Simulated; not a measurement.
# C3H5O: results and run times by method

C3H5O has 9 atoms, and is taken here with a charge of +1 and with spin multiplicity 1. A run at the CCSD(T)/def2-TZVPP level (194 basis functions) finished in 59 s, on 2 threads of an Arm Neoverse V2. Every run below took under five minutes.

Neighbour distances: C–O 1.26 Å, C–C 1.45 Å, C–H 1.09 to 1.11 Å. Single points, run with an electronic-structure code. Settings: def2-TZVPP (194 functions). Each one ran with 2 threads of an Arm Neoverse V2.
- PBE-D4: 1.7 s; energy −191.94830 hartree
- r²SCAN-D4: 3.2 s; energy −192.06598 hartree
- B3LYP-D4: 2.3 s; energy −192.18708 hartree
- PBE0-D4: 2.3 s; energy −191.94815 hartree, HOMO–LUMO gap 4.80 eV
- ωB97M-V: 7.0 s; energy −192.08697 hartree
- CCSD(T) (4 frozen orbitals): 59 s; energy −191.77814 hartree, correlation energy −0.75463 hartree

On like hardware and at like settings, r²SCAN-D4 took about 1.9 times as long as PBE-D4, ωB97M-V about 4.1 times and CCSD(T) about 35 times.

The CCSD(T) run was launched with `dft run in.yaml --threads 2 --pin off --events-out ev --progress --plain --max-ram 4352MiB`.

Times are wall-clock times, each measured once on a shared host, where other jobs can slow it. The program was a development build of December 2026, and later builds may differ in speed. Unless noted, its times include a search for a lower state from other starts. The results hold for the settings shown, and need not be converged.
